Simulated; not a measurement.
# The cost of calculations on SiNH6

SiNH6 has 8 atoms, and is taken here as neutral and with spin multiplicity 2. A run at the CCSD(T)/def2-TZVPP level (157 basis functions) finished in 42 s, on 2 threads of an Arm Neoverse V1. Every run below took under a minute.

Neighbour distances: Si–N 1.72 Å, Si–H 1.49 Å, N–H 1.01 Å. No bond of normal length joins SiNH5 and H, which come within 2.91 Å. Single points, run with an electronic-structure code. Settings: unrestricted. Each run used 2 threads of an Arm Neoverse V1.

| Method | Basis | Energy (hartree) | Correlation energy (hartree) | Wall time | Notes |
| --- | --- | --- | --- | --- | --- |
| LDA | def2-TZVPP (157 functions) | −346.12150 | – | 0.95 s |  |
| PBE-D4 | def2-TZVPP (157 functions) | −347.57479 | – | 2.0 s |  |
| B97M-V | def2-TZVPP (157 functions) | −347.71679 | – | 8.5 s |  |
| r²SCAN-D4 | def2-TZVPP (157 functions) | −347.74118 | – | 3.7 s |  |
| B3LYP-D4 | def2-TZVPP (157 functions) | −347.83920 | – | 2.5 s |  |
| PBE0-D4 | def2-TZVPP (157 functions) | −347.61330 | – | 3.0 s |  |
| ωB97M-V | def2-TZVPP (157 functions) | −347.73800 | – | 8.0 s |  |
| PBE-QIDH | def2-TZVPP (157 functions) | −347.52118 | – | 3.3 s | 6 frozen orbitals |
| MP2 | def2-QZVPP (307 functions) | −347.24064 | −0.37820 | 11 s | 6 frozen orbitals |
| RPA@PBE | def2-TZVPP (157 functions) | −347.46748 | −0.64538 | 3.8 s | 6 frozen orbitals |
| CCSD(T) | def2-TZVPP (157 functions) | −347.24578 | −0.39600 | 42 s | 6 frozen orbitals |

No ratio to PBE-D4/def2-TZVPP is drawn for the higher levels, because of different settings or searches for a lower state.

The CCSD(T)/def2-TZVPP run was launched with `dft run in.yaml --threads 2 --pin off --events-out ev --progress --plain --max-ram 4352MiB`.

Times are wall-clock times, each measured once on a host shared with other jobs, which makes it rough. The times of the program are those of a development build of December 2026. Unless noted, its times include a search for a lower state from other starts. Results belong to these settings; their convergence is not shown here.
